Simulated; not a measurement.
# Zn2O2: results and run times by method

Zn2O2 has 4 atoms, and is taken here with a charge of +1 and with spin multiplicity 4, which need not be its ground state. A run at the CCSD(T)/def2-SVP level (90 basis functions) took 9.5 s, on 4 threads of an Arm Neoverse V2, building on an earlier run. Every run below took under ten seconds.

Neighbour distances: Zn–Zn 2.58 Å, O–O 1.21 Å. No bond of normal length joins Zn2 and O2, which come within 2.55 Å. Single points, run with an electronic-structure code. Settings: unrestricted; no search from other starts. Hardware for each run: 4 threads of an Arm Neoverse V2.

| Method | Basis | Energy (hartree) | Correlation energy (hartree) | Wall time | Notes |
| --- | --- | --- | --- | --- | --- |
| BLYP-D4 | def2-TZVP (158 functions) | −3709.09443 | – | 2.6 s | started from an earlier run |
| PBE-D4 | def2-TZVP (158 functions) | −3708.23761 | – | 2.3 s | started from an earlier run |
| B97M-V | def2-TZVP (158 functions) | −3708.14343 | – | 8.0 s | started from an earlier run |
| r²SCAN-D4 | def2-TZVP (158 functions) | −3708.80671 | – | 5.5 s | started from an earlier run |
| HF | STO-3G (46 functions) | −3662.39927 | – | 5.5 s |  |
| CAM-B3LYP-D4 | def2-TZVP (158 functions) | −3709.08299 | – | 3.7 s | started from an earlier run |
| PBE0-D4 | def2-TZVP (158 functions) | −3708.25766 | – | 3.5 s | started from an earlier run |
| r²SCAN0-D4 | def2-TZVP (158 functions) | −3708.70326 | – | 7.0 s | started from an earlier run |
| MP2 | def2-TZVP (158 functions) | −3706.26939 | −1.21189 | 2.9 s | 20 frozen orbitals; started from an earlier run |
| RPA@PBE | def2-TZVP (158 functions) | −3706.61126 | −1.64851 | 3.8 s | 20 frozen orbitals; started from an earlier run |
| CCSD(T) | def2-SVP (90 functions) | −3705.27836 | −0.89817 | 9.5 s | 20 frozen orbitals; started from an earlier run |

No ratio to PBE-D4/def2-TZVP is drawn for the higher levels, because of different settings or a start from an earlier run. ⟨S²⟩ of the unrestricted determinant reaches 6.75, against 3.75 for a pure spin state.

The CCSD(T)/def2-SVP run was launched with `dft run in.yaml --threads 4 --pin off --events-out ev --progress --plain --max-ram 3916MiB`.

Each time is the wall time of a single run on a shared host, where other jobs can slow it. The times of the program are those of a development build of December 2026. Results belong to these settings; their convergence is not shown here.
